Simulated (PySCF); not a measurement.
# C7H14Ge at 2 levels of theory: results, times and hardware

C7H14Ge (SMILES [GeH3][CH]1CCC=CCC1) has 22 atoms, and is taken here as neutral and with spin multiplicity 1. A run at the B3LYP/def2-SVP level (200 basis functions) took 18 s in PySCF, on 1 thread of an Arm Neoverse V1. Every run below took under a minute.

Neighbour distances: Ge–C 1.99 Å, C–C 1.32 to 1.53 Å, Ge–H 1.50 Å, C–H 1.08 to 1.10 Å. NMR calculation with field gradients, run with PySCF 2.14.0 (with in-house routines). Settings: pcSseg-1 (230 functions); density fitting; continuum solvent, acetone. B97-2 took 50 s on 1 thread of an Arm Neoverse V1. Result: mean C shielding 121.7 ppm, mean H shielding 28.93 ppm, HOMO–LUMO gap 6.96 eV.

The geometry is the same as above. Single point, computed with PySCF 2.14.0 (with in-house routines). Settings: def2-SVP (200 functions); density fitting; continuum solvent, acetone. B3LYP took 18 s on 1 thread of an Arm Neoverse V1. Result: energy −2351.73262 hartree, HOMO–LUMO gap 6.89 eV, dipole 0.95 D.

Each time is the wall time of a single run on a shared host, where other jobs can slow it. Results belong to these settings; their convergence is not shown here.
